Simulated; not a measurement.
# TiHSF3 at 4 levels of theory: results, times and hardware

TiHSF3 (SMILES [F][Ti]([F])([F])[SH]) has 6 atoms, and is taken here as neutral and with spin multiplicity 3, which need not be its ground state. A run at the CCSD(T)/def2-SVP level (96 basis functions) finished in 33 s, on 2 threads of an Intel Xeon 6975P-C (Granite Rapids). Every run below took under a minute.

Neighbour distances: Ti–S 2.56 Å, Ti–F 1.76 to 1.86 Å, S–H 1.35 Å. Single points, run with an electronic-structure code. Settings: unrestricted. Each run used 2 threads of an Intel Xeon 6975P-C (Granite Rapids).
- MP2 (def2-TZVPP, 213 functions; 13 frozen orbitals): 30 s; energy −1546.48033 hartree, correlation energy −1.27412 hartree
- CCSD(T) (def2-SVP, 96 functions; 13 frozen orbitals): 33 s; energy −1545.54106 hartree, correlation energy −0.97398 hartree

No ratio is drawn from the two times, since the runs differ in settings.

Another geometry was used too. Neighbour distances: Ti–S 2.27 Å, Ti–F 1.72 to 1.73 Å, S–H 1.36 Å. Single point, run with an electronic-structure code. Settings: def2-TZVPD (223 functions); unrestricted. PBE0 took 33 s on 2 threads of an Intel Xeon 6975P-C (Granite Rapids). Result: energy −1547.44413 hartree.

Another geometry was used too. Neighbour distances: Ti–S 2.98 Å, Ti–F 1.70 to 1.71 Å, S–H 1.35 Å. Single point, run with an electronic-structure code. Settings: def2-SVP (96 functions); unrestricted; no search from other starts. r²SCAN-D4 took 3.3 s on 2 threads of an Intel Xeon 6975P-C (Granite Rapids). Result: energy −1547.30069 hartree.

The CCSD(T)/def2-SVP run was launched with `dft run input.yaml --threads 2 --pin off --max-ram 5220MiB --events-out events.jsonl --progress --plain --runs-dir runs`.

Times are wall-clock times, each measured once on a host shared with other jobs, which makes it rough. The program was a development build of December 2026, and later builds may differ in speed. Unless noted, its times include a search for a lower state from other starts. Results belong to these settings; their convergence is not shown here.
